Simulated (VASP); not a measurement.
# AcFe3 at 3 levels of theory: results, times and hardware

The system is a crystal of composition AcFe3. A run at the r²SCAN level (4 atoms, 8×8×8 k mesh) took 27 min in VASP, with 1 MPI rank on an AMD EPYC (Zen 5).

Cell: 4 atoms, space group Pm-3m, edges of 4.107 Å, angles of 90°, 17.32 Å³ per atom. Single points with populations, computed with VASP 6.6.1. Settings: an 8×8×8 k mesh; spin-polarised.

| Method | Basis | Gap (eV) | Pressure (GPa) | Net moment (μB) | Wall time | Hardware | Notes |
| --- | --- | --- | --- | --- | --- | --- | --- |
| PBE | PAW (Ac, Fe), 600 eV | none | −0.1 | 6.42 | 2.2 min | 1 MPI rank, Intel Xeon | also fields on a grid |
| PBEsol | PAW (Ac, Fe), 600 eV | none | −5.8 | 6.42 | 2.2 min | 1 MPI rank, Intel Xeon | also fields on a grid |
| r²SCAN | PAW (Ac, Fe), 800 eV | none | 3.2 | 6.77 | 27 min | 1 MPI rank, AMD EPYC (Zen 5) |  |

No ratio to PBE is drawn for r²SCAN, since the runs differ in hardware and settings. The time of r²SCAN includes a first step with PBE, which took 2.9 min.

Each step of the r²SCAN run was launched with `mpirun -np 1 vasp_std > vasp.out`.

Each time is the wall time of a single run on a host shared with other jobs, which makes it rough. The results hold for the settings shown, and need not be converged.
